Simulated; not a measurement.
# The cost of calculations on C2H4BS

C2H4BS has 8 atoms, and is taken here with a charge of −1 and with spin multiplicity 1. A run at the CCSD(T)/def2-TZVPPD level (230 basis functions) took 3.2 min, on 2 threads of an Arm Neoverse N1. Every run below took under five minutes.

Neighbour distances include: B–S 1.77 Å, C–C 1.24 Å, S–H 1.37 Å, C–H 1.07 Å. No bond of normal length joins BH3S and C2H, which come within 2.86 Å. Single points, computed with an electronic-structure code. Settings: def2-TZVPPD (230 functions). Each one ran with 2 threads of an Arm Neoverse N1.

| Method | Energy (hartree) | Correlation energy (hartree) | HOMO–LUMO gap (eV) | Wall time | Notes |
| --- | --- | --- | --- | --- | --- |
| PBE-D4 | −501.30935 | – | – | 5.5 s |  |
| r²SCAN-D4 | −501.52900 | – | – | 11 s |  |
| B3LYP-D4 | −501.66857 | – | – | 6.0 s |  |
| PBE0-D4 | −501.34880 | – | 4.09 | 6.5 s |  |
| ωB97M-V | −501.55380 | – | – | 22 s |  |
| CCSD(T) | −500.91301 | −0.68637 | – | 3.2 min | 8 frozen orbitals |

At the same numerical settings on the same kind of machine, r²SCAN-D4 took about 1.9 times as long as PBE-D4, ωB97M-V about 3.9 times and CCSD(T) about 35 times.

The CCSD(T) run was launched with `dft run in.yaml --threads 2 --pin off --events-out ev --progress --plain --max-ram 4352MiB`.

Each time is the wall time of a single run on a shared host, where other jobs can slow it. The times of the program are those of a development build of December 2026. Unless noted, its times include a search for a lower state from other starts. Results belong to these settings; their convergence is not shown here.
